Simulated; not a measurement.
CHBrSi: results and run times by method

CHBrSi (SMILES [Si]=CBr) has 4 atoms, and is taken here as neutral and with spin multiplicity 1. A geometry optimisation at the B3LYP/def2-SVP level (69 basis functions) took 27 s, on 2 threads of an Arm Neoverse V1. Every run below took under a minute.

Neighbour distances: C–Br 1.95 Å, Si–C 1.77 Å, C–H 1.08 Å. Single points, computed with an electronic-structure code. Hardware for each run: 2 threads of an Arm Neoverse N1.

Method     Basis                    Energy (hartree)  Wall time  Notes
r²SCAN-D4  def2-SVP (69 functions)  −2901.76698       1.6 s      no search from other starts
HF         STO-3G (33 functions)    −2868.12857       0.18 s

No ratio is drawn from the two times, since the runs differ in settings.

Neighbour distances at the start: C–Br 1.96 Å, Si–C 1.72 Å, C–H 1.09 Å. Geometry optimisation, computed with an electronic-structure code. Settings: def2-SVP (69 functions); unrestricted. B3LYP took 27 s on 2 threads of an Arm Neoverse V1. Result: energy −2901.87751 hartree, dipole 0.98 D.

The B3LYP/def2-SVP run was launched with:
    dft run input.yaml --threads 2 --pin off --max-ram 3072MiB --backend cpu --events-out ev --progress --plain --runs-dir out

Each time is the wall time of a single run on a shared host, where other jobs can slow it. The times of the program are those of a development build of December 2026. Unless noted, its times include a search for a lower state from other starts. The results hold for the settings shown, and need not be converged.
